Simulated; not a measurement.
# How long does r²SCAN take for K2IrAgF6?

The system is a crystal of composition K2IrAgF6. A run at the r²SCAN level (10 atoms, 6×6×6 k mesh) took 64 s, on 2 threads of an Arm Neoverse N1.

Cell: 10 atoms, space group Fm-3m, edges of 6.243 Å, angles of 60°, 17.20 Å³ per atom. Single points with forces, stress, Bader charges and fields on a grid, run with an electronic-structure code. Settings: plane waves to 500 eV with PAW; a 6×6×6 k mesh; no spin polarisation. Hardware for each run: 2 threads of an Arm Neoverse N1.
- PBE: 54 s; gap 1.34 eV, pressure −0.3 GPa, largest force 0.105 eV/Å
- r²SCAN: 64 s; gap 2.02 eV, pressure −3.3 GPa, largest force 0.290 eV/Å

No cost ratio is given, since the runs differ in settings. From PBE to r²SCAN the gap goes from 1.34 to 2.02 eV.

The r²SCAN run was launched with `dft run input.yaml --threads 2 --pin off --max-ram 4096MiB --backend cpu --events-out ev --progress --plain --runs-dir out`.

Times are wall-clock times, each measured once on a shared host, where other jobs can slow it. The program was a development build of December 2026, and later builds may differ in speed. Gaps are read on the k mesh, which can miss the band edges. The results hold for the settings shown, and need not be converged.
